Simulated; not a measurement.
# Timings for C12H16Se2Zr: PBE, RPA@PBE and more

C12H16Se2Zr has 31 atoms, and is taken here as neutral and with spin multiplicity 1. A run at the RPA@PBE/def2-TZVP level (604 basis functions) finished in 25 s, on one NVIDIA H100 GPU and 2 threads of an AMD EPYC 7R13 (Zen 3), building on an earlier run.

Neighbour distances include: Zr–Se 2.64 Å, Zr–C 2.49 to 2.55 Å, C–Se 1.98 Å, C–C 1.42 to 1.43 Å. Single points, computed with an electronic-structure code. Settings: no search from other starts. Hardware for each run: one NVIDIA H100 GPU and 2 threads of an AMD EPYC 7R13 (Zen 3).

| Method | Basis | Energy (hartree) | Correlation energy (hartree) | HOMO–LUMO gap (eV) | Dipole (D) | Wall time | Notes |
| --- | --- | --- | --- | --- | --- | --- | --- |
| PBE-D4 | def2-TZVP (604 functions) | −5316.10939 | – | 2.31 | – | 28 s | density fitting; core potential; started from an earlier run |
| revPBE-D4 | def2-TZVP (604 functions) | −5317.00744 | – | 2.33 | – | 19 s | density fitting; core potential; started from an earlier run |
| r²SCAN-D4 | def2-TZVP (604 functions) | −5317.14467 | – | 2.61 | – | 23 s | density fitting; core potential; started from an earlier run |
| HF | STO-3G (139 functions) | −8708.79677 | – | 10.28 | – | 14 s |  |
| LC-ωPBE | def2-TZVP (604 functions) | −5316.41343 | – | 8.34 | – | 25 s | density fitting; core potential; started from an earlier run |
| PBE0-D4 | def2-TZVP (604 functions) | −5316.29333 | – | 3.99 | 3.30 | 25 s | density fitting; core potential; started from an earlier run; also forces |
| MP2 | def2-TZVP (604 functions) | −5313.09729 | −2.86843 | – | – | 22 s | 30 frozen orbitals; core potential; started from an earlier run |
| RPA@PBE | def2-TZVP (604 functions) | −5314.46441 | −4.40453 | – | – | 25 s | 30 frozen orbitals; core potential; started from an earlier run |

No ratio to PBE-D4/def2-TZVP is drawn for the higher levels, because of different settings or a start from an earlier run. A busy host probably lengthened these runs.

The RPA@PBE/def2-TZVP run was launched with `dft run in.yaml --threads 2 --pin off --events-out ev --progress --plain --max-ram 32768MiB --backend cuda --devices 0, --max-vram 18GiB`.

Times are wall-clock times, each measured once on a shared host, where other jobs can slow it. Other jobs may have used the GPU too. The times of the program are those of a development build of December 2026. The results hold for the settings shown, and need not be converged.
